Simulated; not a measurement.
# C3H7GeNS: results and run times by method

C3H7GeNS (SMILES N#CCC[S][GeH3]) has 13 atoms, and is taken here as neutral and with spin multiplicity 1. A run at the CCSD(T)/def2-SVP level (141 basis functions) finished in 37 s, on 2 threads of an Intel Xeon at 2.7 GHz. Every run below took under a minute.

Neighbour distances include: Ge–S 2.24 Å, C–S 1.84 Å, C–N 1.16 Å, C–C 1.46 to 1.54 Å. Single points, run with an electronic-structure code. Each one ran with 2 threads of an Intel Xeon at 2.7 GHz.

| Method | Basis | Energy (hartree) | Correlation energy (hartree) | Wall time | Notes |
| --- | --- | --- | --- | --- | --- |
| MP2 | def2-TZVPP (312 functions) | −2646.22476 | −1.11536 | 15 s | 18 frozen orbitals |
| CCSD(T) | def2-SVP (141 functions) | −2645.51847 | −1.00744 | 37 s | 18 frozen orbitals |

No cost ratio is given, since the runs differ in settings.

Another geometry was used too. Neighbour distances include: Ge–S 2.20 Å, C–S 1.84 Å, C–N 1.14 Å, C–C 1.44 to 1.53 Å. Single point, run with an electronic-structure code. Settings: def2-SVP (141 functions); no search from other starts. r²SCAN-D4 took 2.7 s on 2 threads of an Intel Xeon at 2.7 GHz. Result: energy −2647.81793 hartree.

The CCSD(T)/def2-SVP run was launched with `dft run input.yaml --threads 2 --pin off --max-ram 5220MiB --events-out events.jsonl --progress --plain --runs-dir runs`.

Times are wall-clock times, each measured once on a shared host, where other jobs can slow it. The times of the program are those of a development build of December 2026. Unless noted, its times include a search for a lower state from other starts. The results hold for the settings shown, and need not be converged.
